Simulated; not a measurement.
# C2H7AlBBr at 2 levels of theory: results, times and hardware

C2H7AlBBr has 12 atoms, and is taken here with a charge of +1 and with spin multiplicity 2. A run at the ωB97M-V/def2-TZVPP level (281 basis functions) finished in 5.4 min, on 4 threads of an Arm Neoverse V1.

Neighbour distances include: C–Br 1.97 Å, Al–C 2.12 Å, Al–B 2.21 Å, C–C 1.49 Å. Single point with forces, computed with an electronic-structure code. Settings: def2-TZVPP (281 functions); unrestricted. ωB97M-V took 5.4 min on 4 threads of an Arm Neoverse V1. Result: energy −2921.29549 hartree.

Another geometry was used too. Neighbour distances include: C–Br 1.91 Å, Al–C 2.27 Å, Al–B 2.17 Å, C–C 1.58 Å. The geometry need not be a minimum. Single point with forces, computed with an electronic-structure code. Settings: def2-mTZVP (136 functions); restricted open-shell. B97 took 65 s on 4 threads of an Arm Neoverse V1. Result: energy −2921.27339 hartree.

The ωB97M-V/def2-TZVPP run was launched with `dft run in.yaml --threads 4 --pin off --events-out ev --progress --plain --max-ram 10444MiB`.

Each time is the wall time of a single run on a host shared with other jobs, which makes it rough. The program was a development build of December 2026, and later builds may differ in speed. Unless noted, its times include a search for a lower state from other starts. The results hold for the settings shown, and need not be converged.
